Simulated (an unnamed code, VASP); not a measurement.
# How long does G₀W₀@PBE take for Sb2?

The system is a slab of composition Sb2. A run at the G₀W₀@PBE level (2 atoms, 6×6×1 k mesh) finished in 78 min in VASP, with 1 MPI rank on an Intel Xeon.

Cell: 2 atoms, edges of 4.105, 4.105 and 26.855 Å, angles of 90°, 90° and 120°. Single points with forces and stress, computed with the unnamed code. Settings: no spin polarisation.

| Method | Basis | k mesh | Gap (eV) | Largest force (eV/Å) | Notes |
| --- | --- | --- | --- | --- | --- |
| PBE | PAW, 420 eV | 12×12×1 | 1.36 | 0.274 | also bands on a path |
| r²SCAN | PAW, 500 eV | 6×6×1 | 1.62 | 0.000 | also fields on a grid |
| HSE06 | PAW, 420 eV | 6×6×1 | 1.86 | 0.119 | also bands on a path and fields on a grid |
| PBE0 | PAW, 420 eV | 6×6×1 | 2.48 | 0.137 | also bands on a path and fields on a grid |

No ratio to PBE is drawn for r²SCAN, HSE06 or PBE0, since the runs differ in hardware and settings.

Another structure of this composition: 2 atoms, edges of 4.308, 4.308 and 16.076 Å, angles of 90°, 90° and 120°. Single points, computed with VASP 6.6.1. Settings: a 6×6×1 k mesh; no spin polarisation. Hardware for each run: 1 MPI rank on an Intel Xeon.

| Method | Basis | Gap (eV) | Largest force (eV/Å) | Wall time | Notes |
| --- | --- | --- | --- | --- | --- |
| PBE | PAW (Sb), 400 eV | 1.10 | 0.065 | 22 s | also forces and stress |
| G₀W₀@PBE | PAW (Sb_d_GW), 500 eV | 2.32 | – | 78 min | 75 bands; screening to 60 eV; PRECFOCK = Fast |

No ratio is drawn from the two times, since the runs differ in settings. The 2.32 eV of G₀W₀@PBE is a quasiparticle gap; its starting point has 1.18 eV. Of the 78 min for G₀W₀@PBE, the GW step itself took 3.9 min.

Starting cell: 2 atoms, edges of 4.105, 4.105 and 26.855 Å, angles of 90°, 90° and 120°. Relaxation of the atoms and part of the cell, run with the unnamed code. Further output: fields on a grid. Settings: plane waves to 420 eV with PAW; a 6×6×1 k mesh; no spin polarisation; HSE06. Result: gap 1.85 eV.

Another structure of this composition, at the start: 2 atoms, edges of 4.123, 4.123 and 23.266 Å, angles of 90°, 90° and 120°. Relaxations of the atoms and part of the cell, run with the unnamed code. Settings: a 9×9×1 k mesh; no spin polarisation. Hardware for each run: 2 threads of an Intel Xeon at 2.3 GHz.

| Method | Basis | Gap (eV) |
| --- | --- | --- |
| PBE-D3(BJ) | PAW (an earlier set), 420 eV | 1.18 |
| r²SCAN | PAW (an earlier set), 500 eV | 1.59 |

Each step of the G₀W₀@PBE run was launched with `mpirun -np 1 vasp_std > vasp.out`.

Each time is the wall time of a single run on a shared host, where other jobs can slow it. Gaps lie between the cell's highest filled and lowest empty level on the k mesh. Results belong to these settings; their convergence is not shown here.
